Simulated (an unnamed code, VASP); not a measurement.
# How long does r²SCAN take for RhSbSe?

The system is a crystal of composition RhSbSe. A relaxation of cell and atoms at the r²SCAN+rVV10 level (6 atoms, 6×6×6 k mesh) took 66 s in the unnamed code, on 2 threads of an AMD EPYC 9R45 (Zen 5).

Starting cell: 6 atoms, space group R-3m, edges of 8.412 Å, angles of 28.9°, 20.53 Å³ per atom. Relaxation of cell and atoms, computed with the unnamed code. Settings: plane waves to 500 eV with PAW; a 6×6×6 k mesh; no spin polarisation. r²SCAN+rVV10 took 66 s on 2 threads of an AMD EPYC 9R45 (Zen 5). Result: relaxed volume 21.09 Å³/atom, no gap.

The cell is the same as at the start above. Single point with forces and stress, computed with VASP 6.6.1. Settings: plane waves to 500 eV with PAW (Rh_pv, Sb, Se); a 6×6×6 k mesh; no spin polarisation; PBEsol. Result: no gap, pressure 0.0 GPa, largest force 0.034 eV/Å.

The r²SCAN+rVV10 run was launched with `dft run input.yaml --threads 2 --pin off --max-ram 2211MiB --backend cpu --events-out ev --progress --plain --runs-dir out`.

Times are wall-clock times, each measured once on a shared host, where other jobs can slow it. The unnamed code was a development build of December 2026, and later builds may differ in speed. Results belong to these settings; their convergence is not shown here.
